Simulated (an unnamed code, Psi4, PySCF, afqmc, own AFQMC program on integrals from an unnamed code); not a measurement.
# SiH2O2: results and run times by method

SiH2O2 (SMILES O[Si]O) has 5 atoms, and is taken here as neutral and with spin multiplicity 1.

Neighbour distances: Si–O 1.64 to 1.66 Å, O–H 0.96 Å. Single points, run with the unnamed code. Each one ran with 1 thread of an Arm Neoverse V2.

| Method | Basis | Energy (hartree) | Correlation energy (hartree) | HOMO–LUMO gap (eV) | Wall time | Notes |
| --- | --- | --- | --- | --- | --- | --- |
| PBE | aug-cc-pVDZ (91 functions) | −440.91925 | – | 3.99 | 4.8 s |  |
| SVWN5 | aug-cc-pVDZ (91 functions) | −438.99522 | – | 3.95 | 3.0 s |  |
| r²SCAN | aug-cc-pVDZ (91 functions) | −441.12216 | – | 4.33 | 10 s |  |
| HF | aug-cc-pVDZ (91 functions) | −439.90920 | – | 10.75 | 2.0 s |  |
| B3LYP | aug-cc-pVDZ (91 functions) | −441.24610 | – | 5.56 | 5.1 s |  |
| HSE06 | aug-cc-pVDZ (91 functions) | −440.92944 | – | 5.15 | 5.4 s |  |
| ωB97M-V | aug-cc-pVDZ (91 functions) | −441.17289 | – | 9.77 | 36 s |  |
| PBE-QIDH | aug-cc-pVDZ (91 functions) | −440.80427 | – | – | 7.2 s | 7 frozen orbitals |
| MP2 | aug-cc-pVDZ (91 functions) | −440.40161 | −0.49241 | – | 2.2 s | 7 frozen orbitals |
| RPA@PBE | aug-cc-pVDZ (91 functions) | −440.63138 | −0.75450 | – | 8.7 s | 7 frozen orbitals |
| CCSD(T) | aug-cc-pVDZ (91 functions) | −440.43459 | −0.52539 | – | 12 s | 7 frozen orbitals |
| CCSDT | STO-3G (21 functions) | −434.58841 | −0.13882 | – | 0.37 s | 7 frozen orbitals |
| CCSDT(Q) | STO-3G (21 functions) | −434.58857 | −0.13897 | – | 0.40 s | 7 frozen orbitals |
| CCSDTQ | STO-3G (21 functions) | −434.58845 | −0.13885 | – | 8.4 s | 7 frozen orbitals |
| full CI | STO-3G (21 functions) | −434.58839 | – | – | 21 s | 7 frozen orbitals |

At the same numerical settings on the same kind of machine, HSE06/aug-cc-pVDZ took about 1.1 times as long as PBE/aug-cc-pVDZ. No ratio to PBE/aug-cc-pVDZ is drawn for the other higher levels, because of different settings, searches for a lower state or possibly different loads on the hosts. MP2/aug-cc-pVDZ gives 94 % of the correlation energy of CCSD(T)/aug-cc-pVDZ.

Another geometry was used too. Neighbour distances: Si–O 1.66 to 1.68 Å, O–H 0.96 to 0.97 Å. Single point, computed with afqmc (an in-house AFQMC program). Settings: def2-TZVP (111 functions); 18 correlated electrons; integrals made beforehand; AFQMC/HF (phaseless, with the HF trial state; statistical error 1.20 millihartree) on one NVIDIA H100 GPU and 2 threads of an AMD EPYC 7R13 (Zen 3). Result: energy −440.58838 hartree.

A busy host probably lengthened the run of AFQMC/HF.

Neighbour distances: Si–O 1.64 to 1.66 Å, O–H 0.96 Å. Single points, computed with Psi4 1.11. Settings: aug-cc-pVDZ (91 functions).

| Method | Energy (hartree) | Correlation energy (hartree) | HOMO–LUMO gap (eV) | Dipole (D) | Hardware | Notes |
| --- | --- | --- | --- | --- | --- | --- |
| PBE | −440.91925 | – | 3.99 | 1.77 | 1 thread, Intel Xeon 6975P-C (Granite Rapids) |  |
| r²SCAN | −441.12214 | – | 4.33 | 1.84 | 1 thread, Intel Xeon 6975P-C (Granite Rapids) | also forces |
| HF | −439.90920 | – | 10.75 | 1.86 | 1 thread, AMD EPYC 7R43 (Zen 3) | also forces |
| HSE06 | −440.97112 | – | 5.16 | 1.79 | 1 thread, Intel Xeon Platinum 8259CL (Cascade Lake) | also forces |
| DSD-PBEP86 | −440.68451 | – | – | – | 1 thread, AMD EPYC 7R43 (Zen 3) | 7 frozen orbitals; density fitting for correlation |
| MP2 | −440.40161 | −0.49241 | – | – | 1 thread, AMD EPYC 7R43 (Zen 3) | 7 frozen orbitals |
| MP3 | −440.40946 | −0.50026 | – | – | 1 thread, AMD EPYC 7R43 (Zen 3) | 7 frozen orbitals |
| CCSD | −440.41870 | −0.50950 | – | – | 1 thread, AMD EPYC 7R43 (Zen 3) | 7 frozen orbitals |

MP2 gives 97 % of the correlation energy of CCSD.

The geometry is the same as just above. Single points, computed with PySCF 2.14.0. Settings: aug-cc-pVDZ (91 functions). Each one ran with 1 thread of an Intel Xeon at 2.7 GHz.

| Method | Energy (hartree) | Correlation energy (hartree) | HOMO–LUMO gap (eV) | Dipole (D) | Notes |
| --- | --- | --- | --- | --- | --- |
| PBE | −440.91925 | – | 3.99 | 1.77 |  |
| r²SCAN | −441.12216 | – | 4.33 | 1.84 |  |
| B3LYP | −441.24610 | – | 5.56 | 1.76 |  |
| B2PLYP | −440.98735 | – | – | – | 7 frozen orbitals |
| CCSD(T) | −440.43459 | −0.52539 | – | – | 7 frozen orbitals |

The AFQMC/HF/def2-TZVP run was launched with `afqmc ham --method phaseless --trial hf --walkers 3200 --populations 20 --least-time 40 --time-step 0.005 --steps-per-block 20 --equilibration-blocks 112 --max-blocks 4000 --target-error 0.0013 --factor-cut 1e-05 --seed 657 --taylor-order 6`.

Times are wall-clock times, each measured once on a host shared with other jobs, which makes it rough. The unnamed code was a development build of December 2026, and later builds may differ in speed. Unless noted, its times include a search for a lower state from other starts. Results belong to these settings; their convergence is not shown here.
